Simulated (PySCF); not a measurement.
# The cost of calculations on C3H13NSi3

C3H13NSi3 (SMILES [SiH3]C[SiH]1CC[SiH2]N1) has 20 atoms, and is taken here as neutral and with spin multiplicity 1. An NMR calculation at the PBE0/pcSseg-1 level (205 basis functions) needed 24 s in PySCF, on 1 thread of an Intel Xeon 6975P-C (Granite Rapids). Every run below took under a minute.

Neighbour distances include: Si–N 1.74 to 1.75 Å, Si–C 1.88 to 1.89 Å, C–C 1.54 Å, Si–H 1.50 Å. NMR calculations, run with PySCF 2.14.0 (with in-house routines). Settings: pcSseg-1 (205 functions); density fitting. Each one ran with 1 thread of an Intel Xeon 6975P-C (Granite Rapids).
- PBE0 (continuum solvent, benzene): 24 s; mean C shielding 180.9 ppm, mean H shielding 28.93 ppm, HOMO–LUMO gap 7.79 eV
- WP04: 24 s; mean C shielding 167.5 ppm, mean H shielding 29.62 ppm, HOMO–LUMO gap 7.25 eV

No cost ratio is given, since the runs differ in settings.

Each time is the wall time of a single run on a shared host, where other jobs can slow it. Results belong to these settings; their convergence is not shown here.
